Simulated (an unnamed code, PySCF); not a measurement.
# How long does CCSD(T) take for C2H7FGeSi?

C2H7FGeSi (SMILES C=C[SiH](F)[GeH3]) has 12 atoms, and is taken here as neutral and with spin multiplicity 1. A run at the CCSD(T)/def2-SVP level (127 basis functions) needed 41 s in the unnamed code, on 2 threads of an Intel Xeon at 2.5 GHz (Skylake/Cascade Lake).

Neighbour distances include: Ge–Si 2.38 Å, Si–F 1.61 Å, Si–C 1.85 Å, C–C 1.33 Å. Single points, computed with PySCF 2.14.0. Each one ran with 1 thread of an Intel Xeon at 2.7 GHz.

| Method | Basis | Energy (hartree) | Correlation energy (hartree) | HOMO–LUMO gap (eV) | Dipole (D) | Notes |
| --- | --- | --- | --- | --- | --- | --- |
| SVWN5 | STO-3G (49 functions) | −2511.08995 | – | 3.82 | 0.44 | also forces |
| HF | def2-SVP (127 functions) | −2543.09225 | – | 13.14 | 2.12 | also forces |
| B3LYP | 6-31G* (113 functions) | −2546.56115 | – | 6.60 | 1.84 | Cartesian functions; also forces |
| PBE0 | def2-SVP (127 functions) | −2545.72271 | – | 6.91 | 1.83 | also forces |
| CCSD(T) | 3-21G (76 functions) | −2531.49625 | −0.46121 | – | – | 17 frozen orbitals |

Another geometry was used too. Neighbour distances include: Ge–Si 2.39 Å, Si–F 1.65 Å, Si–C 1.87 Å, C–C 1.35 Å. Single points, computed with the unnamed code. Each one ran with 2 threads of an Intel Xeon at 2.5 GHz (Skylake/Cascade Lake).

| Method | Basis | Energy (hartree) | Correlation energy (hartree) | HOMO–LUMO gap (eV) | Dipole (D) | Wall time | Notes |
| --- | --- | --- | --- | --- | --- | --- | --- |
| PBE0 | def2-SVPD (181 functions) | −2545.73973 | – | 6.83 | 1.70 | 16 s | also forces |
| MP2 | def2-TZVPP (281 functions) | −2544.63382 | −0.95673 | – | – | 26 s | 17 frozen orbitals |
| CCSD(T) | def2-SVP (127 functions) | −2543.94492 | −0.85427 | – | – | 41 s | 17 frozen orbitals |

No ratio to PBE0/def2-SVPD is drawn for MP2/def2-TZVPP or CCSD(T)/def2-SVP, since the runs differ in settings.

The CCSD(T)/def2-SVP run was launched with `dft run input.yaml --threads 2 --pin off --max-ram 5220MiB --events-out events.jsonl --progress --plain --runs-dir runs`.

Times are wall-clock times, each measured once on a shared host, where other jobs can slow it. The unnamed code was a development build of December 2026, and later builds may differ in speed. Unless noted, its times include a search for a lower state from other starts. Results belong to these settings; their convergence is not shown here.
